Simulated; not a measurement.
C5H3ClFP at 3 levels of theory: results, times and hardware

C5H3ClFP (SMILES Fc1cpcc(Cl)c1) has 11 atoms, and is taken here as neutral and with spin multiplicity 1. A run at the CCSD(T)/def2-SVP level (135 basis functions) finished in 38 s, on 2 threads of an Arm Neoverse V2. Every run below took under a minute.

Neighbour distances include: C–Cl 1.75 Å, C–P 1.74 Å, C–F 1.34 Å, C–C 1.39 to 1.40 Å. Single points, computed with an electronic-structure code. Each run used 2 threads of an Arm Neoverse V2.

Method   Basis                       Energy (hartree)  Correlation energy (hartree)  Wall time  Notes
MP2      def2-TZVPP (312 functions)  −1092.23326       −1.36028                      18 s       16 frozen orbitals
CCSD(T)  def2-SVP (135 functions)    −1091.42083       −1.16219                      38 s       16 frozen orbitals

No ratio is drawn from the two times, since the runs differ in settings.

Another geometry was used too. Neighbour distances include: C–Cl 1.73 Å, C–P 1.73 Å, C–F 1.35 Å, C–C 1.38 to 1.39 Å. Single point, computed with an electronic-structure code. Settings: def2-SVP (135 functions); no search from other starts. r²SCAN-D4 took 3.6 s on 2 threads of an Arm Neoverse V2. Result: energy −1093.04695 hartree, HOMO–LUMO gap 4.15 eV.

The CCSD(T)/def2-SVP run was launched with:
    dft run input.yaml --threads 2 --pin off --max-ram 5220MiB --events-out events.jsonl --progress --plain --runs-dir runs

Each time is the wall time of a single run on a shared host, where other jobs can slow it. The times of the program are those of a development build of December 2026. Unless noted, its times include a search for a lower state from other starts. The results hold for the settings shown, and need not be converged.
